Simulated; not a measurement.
# Ta3Nb3Ru2: results and run times by method

The system is a crystal of composition Ta3Nb3Ru2. A relaxation of cell and atoms at the r²SCAN level (8 atoms, 8×8×6 k mesh) needed 14 min, on 1 thread of an Intel Xeon at 2.5 GHz (Skylake/Cascade Lake).

Starting cell: 8 atoms, space group Pmmm, edges of 4.547, 4.547 and 6.430 Å, angles of 90°, 16.62 Å³ per atom. Relaxation of cell and atoms, computed with an electronic-structure code. Further output: fields on a grid. Settings: plane waves to 500 eV with PAW; an 8×8×6 k mesh; no spin polarisation. r²SCAN took 14 min on 1 thread of an Intel Xeon at 2.5 GHz (Skylake/Cascade Lake). Result: relaxed volume 16.62 Å³/atom, no gap.

Starting cell: 8 atoms, space group P-4m2, edges of 4.567, 4.567 and 6.459 Å, angles of 90°, 16.84 Å³ per atom. Relaxation of cell and atoms, computed with an electronic-structure code. Settings: plane waves to 420 eV with PAW; an 8×8×6 k mesh; no spin polarisation. PBE took 4.1 min on 1 thread of an Arm Neoverse V1. Result: relaxed volume 16.84 Å³/atom, no gap.

The r²SCAN run was launched with `dft run input.yaml --threads 1 --pin off --max-ram 2560MiB --backend cpu --events-out ev --progress --plain --runs-dir out`.

Times are wall-clock times, each measured once on a host shared with other jobs, which makes it rough. The program was a development build of December 2026, and later builds may differ in speed. The results hold for the settings shown, and need not be converged.
